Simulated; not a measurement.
# How long does CAM-B3LYP take for C2H4BFO?

C2H4BFO has 9 atoms, and is taken here with a charge of +1 and with spin multiplicity 2. A run at the CAM-B3LYP/def2-SVPD level (138 basis functions) needed 8.5 s, on 2 threads of an Arm Neoverse V1. Every run below took under a minute.

Neighbour distances include: C–O 1.40 Å, B–F 1.31 Å, C–C 1.57 Å, B–C 1.51 to 1.52 Å. Single point with forces, computed with an electronic-structure code. Settings: def2-SVPD (138 functions); restricted open-shell; scalar-relativistic. CAM-B3LYP took 8.5 s on 2 threads of an Arm Neoverse V1. Result: energy −278.02756 hartree.

Another geometry was used too. Neighbour distances include: C–O 1.38 Å, B–F 1.32 Å, C–C 1.62 Å, B–C 1.51 to 1.52 Å. The geometry need not be a minimum. Single point with forces, computed with an electronic-structure code. Settings: def2-TZVPP (211 functions); unrestricted; density fitting. B97M-V took 23 s on 2 threads of an Arm Neoverse V1. Result: energy −278.24575 hartree.

The CAM-B3LYP/def2-SVPD run was launched with `dft run in.yaml --threads 2 --pin off --events-out ev --progress --plain --max-ram 4352MiB`.

Each time is the wall time of a single run on a host shared with other jobs, which makes it rough. The times of the program are those of a development build of December 2026. Unless noted, its times include a search for a lower state from other starts. The results hold for the settings shown, and need not be converged.
